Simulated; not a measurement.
How long does B3LYP take for C6H5NO?

C6H5NO (SMILES O=Nc1ccccc1) has 13 atoms, and is taken here as neutral and with spin multiplicity 3, which need not be its ground state. A run at the B3LYP-D4/def2-TZVP level (278 basis functions) took 24 s, on 4 threads of an Intel Xeon at 2.5 GHz (Skylake/Cascade Lake).

Neighbour distances: N–O 1.20 Å, C–N 1.43 Å, C–C 1.38 to 1.39 Å, C–H 1.08 Å. Single point, computed with an electronic-structure code. Settings: def2-TZVPD (344 functions); unrestricted. r²SCANh-D3(BJ)-ATM took 7.5 s on one NVIDIA H100 GPU and 2 threads of an AMD EPYC 7R13 (Zen 3). Result: energy −361.44173 hartree.

Another geometry was used too. Neighbour distances: N–O 1.21 Å, C–N 1.44 Å, C–C 1.38 to 1.40 Å, C–H 1.08 Å. Single point with forces, computed with an electronic-structure code. Settings: def2-TZVP (278 functions); unrestricted. B3LYP-D4 took 24 s on 4 threads of an Intel Xeon at 2.5 GHz (Skylake/Cascade Lake). Result: energy −361.67635 hartree, dipole 2.20 D.

The B3LYP-D4/def2-TZVP run was launched with:
    dft run input.yaml --threads 4 --pin off --max-ram 11264MiB --backend cpu --events-out ev --progress --plain --runs-dir out

Times are wall-clock times, each measured once on a host shared with other jobs, which makes it rough. Other jobs may have used the GPU too. The program was a development build of December 2026, and later builds may differ in speed. Unless noted, its times include a search for a lower state from other starts. The results hold for the settings shown, and need not be converged.
